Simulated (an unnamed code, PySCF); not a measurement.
# How long does CCSD(T) take for C3H7FO2S?

C3H7FO2S (SMILES CC(F)S(C)(=O)=O) has 14 atoms, and is taken here as neutral and with spin multiplicity 1. A run at the CCSD(T)/def2-SVP level (137 basis functions) needed 26 s in the unnamed code, on 4 threads of an Arm Neoverse V1.

Neighbour distances include: S–O 1.43 to 1.44 Å, C–S 1.81 to 1.86 Å, C–F 1.37 Å, C–C 1.50 Å. NMR calculations with field gradients, run with PySCF 2.14.0 (with in-house routines). Settings: density fitting. Each run used 1 thread of an Arm Neoverse V1.

| Method | Basis | Mean C shielding (ppm) | Mean H shielding (ppm) | HOMO–LUMO gap (eV) | Notes |
| --- | --- | --- | --- | --- | --- |
| B97-D | 6-311G** (176 functions) | 130.8 | 29.74 | 6.81 | also fields on a grid |
| PBE0 | pcSseg-1 (161 functions) | 131.9 | 29.04 | 9.16 |  |

Another geometry was used too. Neighbour distances include: S–O 1.48 Å, C–S 1.81 to 1.87 Å, C–F 1.38 Å, C–C 1.51 Å. Single points, run with the unnamed code. Hardware for each run: 4 threads of an Arm Neoverse V1.

| Method | Basis | Energy (hartree) | Correlation energy (hartree) | Wall time | Notes |
| --- | --- | --- | --- | --- | --- |
| MP2 | def2-TZVPP (326 functions) | −765.93144 | −1.43967 | 7.5 s | 11 frozen orbitals |
| CCSD(T) | def2-SVP (137 functions) | −765.06699 | −1.21246 | 26 s | 11 frozen orbitals |

No ratio is drawn from the two times, since the runs differ in settings.

Neighbour distances include: S–O 1.43 to 1.44 Å, C–S 1.81 to 1.86 Å, C–F 1.37 Å, C–C 1.50 Å. Single point, run with the unnamed code. Settings: def2-SVP (137 functions); no search from other starts. r²SCAN-D4 took 1.8 s on 4 threads of an Arm Neoverse V1. Result: energy −766.32557 hartree.

The CCSD(T)/def2-SVP run was launched with `dft run input.yaml --threads 4 --pin off --max-ram 7830MiB --events-out events.jsonl --progress --plain --runs-dir runs`.

Each time is the wall time of a single run on a host shared with other jobs, which makes it rough. The times of the unnamed code are those of a development build of December 2026. Unless noted, its times include a search for a lower state from other starts. The results hold for the settings shown, and need not be converged.
